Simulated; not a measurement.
# CH8GaNO: results and run times by method

CH8GaNO (SMILES C[O][GaH2-][NH3+]) has 12 atoms, and is taken here as neutral and with spin multiplicity 1. A run at the r²SCAN-D4/def2-SVP level (114 basis functions) needed 1.8 s, on 2 threads of an Arm Neoverse V2. Every run below took under ten seconds.

Neighbour distances include: Ga–O 1.72 Å, Ga–N 2.19 Å, C–O 1.40 Å, Ga–H 1.54 Å. Single points, computed with an electronic-structure code. Hardware for each run: 2 threads of an Arm Neoverse V2.
- r²SCAN-D4 (def2-SVP, 114 functions; no search from other starts): 1.8 s; energy −2097.27751 hartree
- HF (STO-3G, 41 functions): 0.20 s; energy −2070.52919 hartree

No cost ratio is given, since the runs differ in settings.

The r²SCAN-D4/def2-SVP run was launched with `dft run input.yaml --threads 2 --pin off --max-ram 4350MiB --events-out events.jsonl --progress --plain --runs-dir runs`.

Each time is the wall time of a single run on a host shared with other jobs, which makes it rough. The program was a development build of December 2026, and later builds may differ in speed. Unless noted, its times include a search for a lower state from other starts. Results belong to these settings; their convergence is not shown here.
